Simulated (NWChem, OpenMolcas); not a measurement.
# The cost of calculations on C4H6

C4H6 (SMILES [CH2-][C]1CC1) has 10 atoms, and is taken here with a charge of −1 and with spin multiplicity 2.

Neighbour distances: C–C 1.45 to 1.51 Å, C–H 1.10 Å. Single points with forces, run with NWChem 7.3.0. Settings: unrestricted. Each one ran with 1 thread of an Intel Xeon Platinum 8259CL (Cascade Lake).
- HF (3-21G, 48 functions): 5.1 s; energy −153.90324 hartree
- B3LYP (6-31G*, 72 functions; Cartesian functions): 1.8 min; energy −155.88177 hartree

No ratio is drawn from the two times, since the runs differ in settings. The highest filled level lies above zero in at least one run, where the extra charge is then held only by the finite basis.

Another geometry was used too. Neighbour distances: C–C 1.31 to 1.53 Å, C–H 1.08 to 1.09 Å. Single point, computed with OpenMolcas 26.06. Settings: pcseg-2 (204 functions); unrestricted; RICD fitting; r²SCAN. Result: energy −155.85756 hartree.

The highest filled level lies above zero in at least one run, where the extra charge is then held only by the finite basis.

The r²SCAN/pcseg-2 run was launched with `pymolcas job.inp > job.log`.

Times are wall-clock times, each measured once on a host shared with other jobs, which makes it rough. The results hold for the settings shown, and need not be converged.
